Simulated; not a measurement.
# The cost of calculations on C2H8O2Si

C2H8O2Si (SMILES OC(O)C[SiH3]) has 13 atoms, and is taken here as neutral and with spin multiplicity 1. A run at the CCSD(T)/def2-TZVPP level (278 basis functions) finished in 4.7 min, on 4 threads of an Arm Neoverse V1. Every run below took under five minutes.

Neighbour distances include: Si–C 1.89 Å, C–O 1.40 to 1.41 Å, C–C 1.52 Å, Si–H 1.48 to 1.49 Å. Single points, run with an electronic-structure code. Each one ran with 4 threads of an Arm Neoverse V1.

| Method | Basis | Energy (hartree) | Correlation energy (hartree) | HOMO–LUMO gap (eV) | Dipole (D) | Wall time | Notes |
| --- | --- | --- | --- | --- | --- | --- | --- |
| PBE-D4 | def2-TZVPP (278 functions) | −520.65602 | – | 6.39 | 0.57 | 3.7 s | also forces |
| r²SCAN-D4 | def2-TZVPP (278 functions) | −520.92327 | – | 7.28 | 0.56 | 7.0 s | also forces |
| PBE0-D4 | def2-TZVPP (278 functions) | −520.69861 | – | 8.90 | – | 5.5 s |  |
| ωB97M-V | def2-TZVPP (278 functions) | −520.95626 | – | 12.85 | 0.54 | 17 s | also forces |
| ωB97X-V | def2-TZVPP (278 functions) | −520.95539 | – | 13.32 | – | 12 s |  |
| B2PLYP | def2-TZVPP (278 functions) | −520.77542 | – | – | – | 9.0 s | 9 frozen orbitals |
| MP2 | def2-QZVPP (538 functions) | −520.20629 | −1.02870 | – | – | 49 s | 9 frozen orbitals |
| CCSD(T) | def2-TZVPP (278 functions) | −520.19699 | −1.03914 | – | – | 4.7 min | 9 frozen orbitals |

With matching settings and hardware, r²SCAN-D4/def2-TZVPP took about 1.9 times as long as PBE-D4/def2-TZVPP, and ωB97M-V/def2-TZVPP about 4.5 times. No ratio to PBE-D4/def2-TZVPP is drawn for the other higher levels, since the runs differ in settings.

The CCSD(T)/def2-TZVPP run was launched with `dft run in.yaml --threads 4 --pin off --events-out ev --progress --plain --max-ram 10444MiB`.

Times are wall-clock times, each measured once on a host shared with other jobs, which makes it rough. The program was a development build of December 2026, and later builds may differ in speed. Unless noted, its times include a search for a lower state from other starts. Results belong to these settings; their convergence is not shown here.
